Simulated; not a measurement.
# What PBE and HSE06 cost for RbLaS2

The system is a crystal of composition RbLaS2. A run at the HSE06 level (4 atoms, 6×6×6 k mesh) needed 4.1 min, on 4 threads of an Arm Neoverse V1. Every run below took under five minutes.

Cell: 4 atoms, space group R-3m, edges of 8.055 Å, angles of 31.1°, 30.89 Å³ per atom. Single points with forces and stress, computed with an electronic-structure code. Settings: a 6×6×6 k mesh; no spin polarisation.

| Method | Basis | Gap (eV) | Pressure (GPa) | Largest force (eV/Å) | Wall time | Hardware | Notes |
| --- | --- | --- | --- | --- | --- | --- | --- |
| PBE | PAW, 420 eV | 2.65 | 0.2 | 0.046 | 2.5 s | 4 threads, Arm Neoverse N1 |  |
| r²SCAN | PAW, 500 eV | 3.00 | 0.0 | 0.005 | 7.3 s | 2 threads, Arm Neoverse V1 |  |
| HSE06 | PAW, 420 eV | 3.50 | −0.2 | 0.062 | 4.1 min | 4 threads, Arm Neoverse V1 | also bands on a path |

No ratio to PBE is drawn for r²SCAN or HSE06, since the runs differ in hardware and settings. The gap is 0.85 eV wider with HSE06 than with PBE.

Starting cell: 4 atoms, space group R-3m, edges of 8.078 Å, angles of 31.1°, 31.15 Å³ per atom. Relaxations of cell and atoms, run with an electronic-structure code. Settings: a 6×6×6 k mesh; no spin polarisation. Each run used 2 threads of an Arm Neoverse V1.

| Method | Basis | Relaxed volume (Å³/atom) | Gap (eV) | Wall time |
| --- | --- | --- | --- | --- |
| PBEsol | PAW, 420 eV | 29.76 | 2.52 | 13 s |
| r²SCAN | PAW, 500 eV | 30.89 | 3.00 | 25 s |

No ratio is drawn from the two times, since the runs differ in settings.

The HSE06 run was launched with `dft run input.yaml --threads 4 --pin off --max-ram 4608MiB --backend cpu --events-out ev --progress --plain --runs-dir out`.

Times are wall-clock times, each measured once on a shared host, where other jobs can slow it. The times of the program are those of a development build of December 2026. Gaps are read on the k mesh, which can miss the band edges. Results belong to these settings; their convergence is not shown here.
